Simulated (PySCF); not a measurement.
# What PW91 and B3LYP cost for C2H5Al2Cl2N

C2H5Al2Cl2N (SMILES N#C[CH2][AlH-]1[Cl+][AlH2-][Cl+]1) has 12 atoms, and is taken here as neutral and with spin multiplicity 1. An NMR calculation at the B3LYP/pcSseg-1 level (172 basis functions) finished in 21 s in PySCF, on 1 thread of an Arm Neoverse V1. Every run below took under a minute.

Neighbour distances include: Al–Cl 2.19 to 2.20 Å, Al–C 2.01 Å, C–N 1.15 Å, C–C 1.43 Å. NMR calculations with field gradients, computed with PySCF 2.14.0 (with in-house routines). Settings: pcSseg-1 (172 functions); density fitting. Hardware for each run: 1 thread of an Arm Neoverse V1.
- PW91: 28 s; mean C shielding 122.8 ppm, mean H shielding 28.08 ppm, HOMO–LUMO gap 5.49 eV
- B3LYP: 21 s; mean C shielding 122.5 ppm, mean H shielding 28.45 ppm, HOMO–LUMO gap 7.16 eV
- PBE0: 21 s; mean C shielding 126.6 ppm, mean H shielding 28.25 ppm, HOMO–LUMO gap 7.56 eV

On like hardware and at like settings, B3LYP took about 0.75 times as long as PW91. A ratio under one can come from fewer iterations or a quieter host. No ratio to PW91 is drawn for PBE0, since the runs differ in settings.

Each time is the wall time of a single run on a shared host, where other jobs can slow it. Results belong to these settings; their convergence is not shown here.
